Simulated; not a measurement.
Timings for K6: PBE, CCSD(T) and more

K6 has 6 atoms, and is taken here as neutral and with spin multiplicity 1. A run at the CCSD(T)/def2-SVP level (144 basis functions) finished in 42 s, on 4 threads of an Arm Neoverse V1, building on an earlier run. Every run below took under a minute.

Neighbour distances: K–K 4.39 to 4.65 Å. Single points, computed with an electronic-structure code. Settings: no search from other starts; started from an earlier run. Hardware for each run: 4 threads of an Arm Neoverse V1.

Method    Basis                      Energy (hartree)  Correlation energy (hartree)  HOMO–LUMO gap (eV)  Dipole (D)  Wall time  Notes
PBE       def2-TZVP (198 functions)  −3598.24751       –                             0.81                0.05        6.5 s      also forces
r²SCAN    def2-TZVP (198 functions)  −3599.30724       –                             0.89                –           13 s
HF        def2-TZVP (198 functions)  −3594.92706       –                             3.51                –           4.9 s
PBE0      def2-TZVP (198 functions)  −3598.52729       –                             1.52                –           11 s
PBE-QIDH  def2-TZVP (198 functions)  −3597.92808       –                             –                   –           15 s       30 frozen orbitals
CCSD(T)   def2-SVP (144 functions)   −3594.87165       −0.39905                      –                   –           42 s       30 frozen orbitals

No ratio to PBE/def2-TZVP is drawn for the higher levels, since the runs differ in settings.

The CCSD(T)/def2-SVP run was launched with:
    dft run in.yaml --threads 4 --pin off --events-out ev --progress --plain --max-ram 3916MiB

Each time is the wall time of a single run on a host shared with other jobs, which makes it rough. The times of the program are those of a development build of December 2026. The results hold for the settings shown, and need not be converged.
